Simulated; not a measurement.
# The cost of calculations on GeN2H

GeN2H has 4 atoms, and is taken here as neutral and with spin multiplicity 2. A run at the CCSD/6-31G* level (67 basis functions) took 2.4 min, on 1 thread of an Arm Neoverse N1.

Neighbour distances: Ge–N 1.96 Å, N–N 1.24 Å, N–H 1.03 Å. Single points, computed with an electronic-structure code. Settings: unrestricted. Each run used 1 thread of an Arm Neoverse N1.

| Method | Basis | Energy (hartree) | Correlation energy (hartree) | Wall time | Notes |
| --- | --- | --- | --- | --- | --- |
| PBE | cc-pVDZ (60 functions) | −2186.52375 | – | 39 s |  |
| r²SCAN | cc-pVDZ (60 functions) | −2186.89006 | – | 83 s |  |
| HF | cc-pVDZ (60 functions) | −2184.73132 | – | 19 s |  |
| B3LYP | cc-pVDZ (60 functions) | −2187.00144 | – | 32 s |  |
| HSE06 | cc-pVDZ (60 functions) | −2186.56496 | – | 35 s |  |
| PBE0 | cc-pVDZ (60 functions) | −2186.56904 | – | 28 s |  |
| B2PLYP | cc-pVDZ (60 functions) | −2186.43110 | – | 51 s | 16 frozen orbitals |
| MP2 | cc-pVDZ (60 functions) | −2185.08092 | −0.34960 | 24 s | 11 frozen orbitals; also forces |
| RPA@PBE | cc-pVDZ (60 functions) | −2185.27145 | −0.60725 | 45 s | 16 frozen orbitals |
| CCSD | 6-31G* (67 functions) | −2184.83043 | −0.36670 | 2.4 min | 16 frozen orbitals |

No ratio to PBE/cc-pVDZ is drawn for the higher levels, because of different settings or searches for a lower state. ⟨S²⟩ of the unrestricted determinant reaches 1.82, against 0.75 for a pure spin state. The T1 diagnostic reaches 0.045, so coupled cluster is less dependable here than usual.

The CCSD/6-31G* run was launched with `dft run in.yaml --threads 1 --pin off --events-out ev --progress --plain --max-ram 2393MiB`.

Times are wall-clock times, each measured once on a shared host, where other jobs can slow it. The times of the program are those of a development build of December 2026. Unless noted, its times include a search for a lower state from other starts. The results hold for the settings shown, and need not be converged.
